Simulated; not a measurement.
# Be2Te3 at 2 levels of theory: results, times and hardware

Be2Te3 has 5 atoms, and is taken here as neutral and with spin multiplicity 3, which need not be its ground state. A run at the B3LYP-D4/def2-mTZVPP level (130 basis functions) finished in 3.0 s, on 4 threads of an Arm Neoverse V2. Every run below took under a minute.

Neighbour distances at the start: Te–Te 2.81 Å, Be–Te 2.25 Å. Geometry optimisation, computed with an electronic-structure code. Settings: def2-SVP (96 functions); unrestricted; no search from other starts; core potential. PBE0-D4 took 35 s on 4 threads of an Arm Neoverse V2. Result: energy −833.62977 hartree, dipole 1.18 D.

The geometry is the same as at the start above. Single point with forces, run with an electronic-structure code. Settings: def2-mTZVPP (130 functions); unrestricted; no search from other starts; core potential. B3LYP-D4 took 3.0 s on 4 threads of an Arm Neoverse V2. Result: energy −833.94499 hartree, dipole 0.74 D.

The B3LYP-D4/def2-mTZVPP run was launched with `dft run in.yaml --threads 4 --pin off --events-out ev --progress --plain --max-ram 4787MiB`.

Each time is the wall time of a single run on a shared host, where other jobs can slow it. The program was a development build of December 2026, and later builds may differ in speed. Results belong to these settings; their convergence is not shown here.
